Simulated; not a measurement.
# CH5FGeO: results and run times by method

CH5FGeO has 9 atoms, and is taken here with a charge of +1 and with spin multiplicity 2. A run at the MP2/def2-mTZVPP level (128 basis functions) finished in 3.8 s, on 4 threads of an Arm Neoverse V2. Every run below took under ten seconds.

Neighbour distances include: Ge–F 1.75 Å, Ge–C 1.97 Å, C–O 1.42 Å, Ge–H 1.54 Å. Single point with forces, run with an electronic-structure code. Settings: cc-pVTZ (203 functions); unrestricted. wPBEh took 4.9 s on 4 threads of an Arm Neoverse V2. Result: energy −2292.47351 hartree.

Another geometry was used too. Neighbour distances include: Ge–F 1.89 Å, Ge–C 1.93 Å, C–O 1.49 Å, Ge–H 1.55 to 1.57 Å. The geometry need not be a minimum. Single point, computed with an electronic-structure code. Settings: def2-mTZVPP (128 functions); unrestricted. MP2 (17 frozen orbitals) took 3.8 s on 4 threads of an Arm Neoverse V2. Result: energy −2290.77838 hartree, correlation energy −0.62963 hartree.

The MP2/def2-mTZVPP run was launched with `dft run in.yaml --threads 4 --pin off --events-out ev --progress --plain --max-ram 10444MiB`.

Times are wall-clock times, each measured once on a host shared with other jobs, which makes it rough. The times of the program are those of a development build of December 2026. Unless noted, its times include a search for a lower state from other starts. The results hold for the settings shown, and need not be converged.
